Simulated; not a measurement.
# How long does CCSD(T) take for C4H5NOSe?

C4H5NOSe (SMILES OCc1cc[se]n1) has 12 atoms, and is taken here as neutral and with spin multiplicity 1. A run at the CCSD(T)/def2-SVP level (141 basis functions) needed 39 s, on 4 threads of an Arm Neoverse V1. Every run below took under a minute.

Neighbour distances include: N–Se 1.82 Å, C–Se 1.85 Å, C–O 1.41 Å, C–N 1.32 Å. Single points, run with an electronic-structure code. Each run used 4 threads of an Arm Neoverse V1.
- MP2 (def2-TZVPP, 304 functions; 15 frozen orbitals): 11 s; energy −2684.96309 hartree, correlation energy −1.35768 hartree
- CCSD(T) (def2-SVP, 141 functions; 15 frozen orbitals): 39 s; energy −2684.16259 hartree, correlation energy −1.18837 hartree

No ratio is drawn from the two times, since the runs differ in settings.

Another geometry was used too. Neighbour distances include: N–Se 1.78 Å, C–Se 1.85 Å, C–O 1.41 Å, C–N 1.31 Å. Single point, computed with an electronic-structure code. Settings: def2-SVP (141 functions); no search from other starts. r²SCAN-D4 took 2.4 s on 4 threads of an Arm Neoverse V1. Result: energy −2686.26196 hartree.

The CCSD(T)/def2-SVP run was launched with `dft run input.yaml --threads 4 --pin off --max-ram 7830MiB --events-out events.jsonl --progress --plain --runs-dir runs`.

Each time is the wall time of a single run on a host shared with other jobs, which makes it rough. The times of the program are those of a development build of December 2026. Unless noted, its times include a search for a lower state from other starts. Results belong to these settings; their convergence is not shown here.
